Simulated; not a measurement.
# What r²SCANh and BHLYP cost for SiHS2

SiHS2 has 4 atoms, and is taken here as neutral and with spin multiplicity 2. A geometry optimisation at the BHLYP-D4/def2-SVP level (59 basis functions) finished in 23 s, on 1 thread of an Arm Neoverse V2. Every run below took under a minute.

Neighbour distances at the start: Si–S 2.03 Å, S–H 1.38 Å. Geometry optimisations, computed with an electronic-structure code. Settings: unrestricted.

| Method | Basis | Energy (hartree) | Dipole (D) | Wall time | Hardware |
| --- | --- | --- | --- | --- | --- |
| BHLYP-D4 | def2-SVP (59 functions) | −1086.14610 | 2.99 | 23 s | 1 thread, Arm Neoverse V2 |
| r²SCANh-D4 | 6-31G* (59 functions) | −1086.35238 | 3.17 | 30 s | 2 threads, Arm Neoverse V1 |

No ratio is drawn from the two times, since the runs differ in hardware and settings.

The BHLYP-D4/def2-SVP run was launched with `dft run input.yaml --threads 1 --pin off --max-ram 2048MiB --backend cpu --events-out ev --progress --plain --runs-dir out`.

Each time is the wall time of a single run on a shared host, where other jobs can slow it. The times of the program are those of a development build of December 2026. Unless noted, its times include a search for a lower state from other starts. Results belong to these settings; their convergence is not shown here.
